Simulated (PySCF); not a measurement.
# Timings for C3H7ClO2Si: HCTH407 and PBE0

C3H7ClO2Si (SMILES ClC[SiH]1OCCO1) has 14 atoms, and is taken here as neutral and with spin multiplicity 1. An NMR calculation at the PBE0/pcSseg-1 level (168 basis functions) needed 66 s in PySCF, on 1 thread of an Intel Xeon at 2.5 GHz. Every run below took under five minutes.

Neighbour distances include: C–Cl 1.77 Å, Si–O 1.64 Å, Si–C 1.90 Å, C–O 1.40 Å. NMR calculations, run with PySCF 2.14.0 (with in-house routines). Settings: pcSseg-1 (168 functions); density fitting. Each one ran with 1 thread of an Intel Xeon at 2.5 GHz.

| Method | Mean C shielding (ppm) | Mean H shielding (ppm) | HOMO–LUMO gap (eV) | Wall time | Notes |
| --- | --- | --- | --- | --- | --- |
| HCTH407 | 128.9 | 27.62 | 6.07 | 53 s |  |
| PBE0 | 133.8 | 27.74 | 8.53 | 66 s | also field gradients |

No ratio is drawn from the two times, since the runs differ in settings.

Each time is the wall time of a single run on a shared host, where other jobs can slow it. The results hold for the settings shown, and need not be converged.
